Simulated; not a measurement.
# AgTe2: results and run times by method

AgTe2 has 3 atoms, and is taken here as neutral and with spin multiplicity 2. A run at the CCSD(T)/def2-SVP level (83 basis functions) finished in 9.5 s, on 4 threads of an Arm Neoverse V2, building on an earlier run.

Neighbour distances: Te–Te 2.72 Å, Ag–Te 2.72 Å. Single points, run with an electronic-structure code. Settings: unrestricted; no search from other starts; core potential; started from an earlier run. Hardware for each run: 4 threads of an Arm Neoverse V2.

| Method | Basis | Energy (hartree) | Correlation energy (hartree) | Wall time | Notes |
| --- | --- | --- | --- | --- | --- |
| PBE-D4 | def2-TZVP (140 functions) | −683.11112 | – | 2.4 s |  |
| r²SCAN-D4 | def2-TZVP (140 functions) | −683.36227 | – | 6.0 s |  |
| HF | def2-TZVP (140 functions) | −680.18577 | – | 3.3 s |  |
| BHLYP-D4 | def2-TZVP (140 functions) | −682.89597 | – | 5.5 s |  |
| PBE0-D4 | def2-TZVP (140 functions) | −683.12359 | – | 5.5 s |  |
| r²SCANh-D4 | def2-TZVP (140 functions) | −683.32332 | – | 7.5 s |  |
| MP2 | def2-TZVP (140 functions) | −681.56944 | −1.38367 | 6.0 s | 8 frozen orbitals |
| RPA@PBE | def2-TZVP (140 functions) | −681.88805 | −1.75775 | 6.0 s | 8 frozen orbitals |
| CCSD(T) | def2-SVP (83 functions) | −680.71221 | −0.58077 | 9.5 s | 8 frozen orbitals |

No ratio to PBE-D4/def2-TZVP is drawn for the higher levels, because of different settings or a start from an earlier run.

The CCSD(T)/def2-SVP run was launched with `dft run in.yaml --threads 4 --pin off --events-out ev --progress --plain --max-ram 3916MiB`.

Each time is the wall time of a single run on a shared host, where other jobs can slow it. The program was a development build of December 2026, and later builds may differ in speed. Results belong to these settings; their convergence is not shown here.
